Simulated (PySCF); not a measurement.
# Timings for C6H5N2: ωB97X and CAM-B3LYP

C6H5N2 (SMILES [NH+]#Cc1cccnc1) has 13 atoms, and is taken here with a charge of +1 and with spin multiplicity 1. A run at the CAM-B3LYP-D3(BJ)/def2-TZVP level (278 basis functions) needed 24 s in PySCF, on 1 thread of an Arm Neoverse V1.

Neighbour distances: C–N 1.15 to 1.33 Å, C–C 1.38 to 1.42 Å, N–H 1.01 Å, C–H 1.09 to 1.10 Å. Single points, run with PySCF 2.14.0 (with in-house routines). Settings: def2-TZVP (278 functions); density fitting. Each run used 1 thread of an Arm Neoverse V1.

| Method | Energy (hartree) | HOMO–LUMO gap (eV) | Wall time |
| --- | --- | --- | --- |
| CAM-B3LYP-D3(BJ) | −340.79457 | 7.35 | 24 s |
| ωB97X-D3(BJ) | −341.09506 | 9.38 | 22 s |

Times are wall-clock times, each measured once on a shared host, where other jobs can slow it. The results hold for the settings shown, and need not be converged.
